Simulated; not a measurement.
# Timings for CH5NNaS: r²SCAN and PBE0

CH5NNaS (SMILES C1[NH2+][Na-][SH+]1) has 9 atoms, and is taken here with a charge of +1 and with spin multiplicity 3, which need not be its ground state. A run at the PBE0/def2-TZVPD level (200 basis functions) took 49 s, on 2 threads of an AMD EPYC (Zen 3). Every run below took under a minute.

Neighbour distances include: Na–S 2.83 Å, C–S 1.84 Å, Na–N 2.41 Å, C–N 1.47 Å. Single point, run with an electronic-structure code. Settings: def2-TZVPD (200 functions); unrestricted. PBE0 took 49 s on 2 threads of an AMD EPYC (Zen 3). Result: energy −655.68510 hartree.

Another geometry was used too. Neighbour distances include: Na–S 2.86 Å, C–S 1.83 Å, Na–N 2.54 Å, C–N 1.45 Å. Single point, run with an electronic-structure code. Settings: def2-SVP (86 functions); unrestricted; no search from other starts. r²SCAN-D4 took 8.1 s on 2 threads of an AMD EPYC (Zen 3). Result: energy −655.61418 hartree.

The PBE0/def2-TZVPD run was launched with `dft run input.yaml --threads 2 --pin off --max-ram 4350MiB --events-out events.jsonl --progress --plain --runs-dir runs`.

Times are wall-clock times, each measured once on a shared host, where other jobs can slow it. The times of the program are those of a development build of December 2026. Unless noted, its times include a search for a lower state from other starts. Results belong to these settings; their convergence is not shown here.
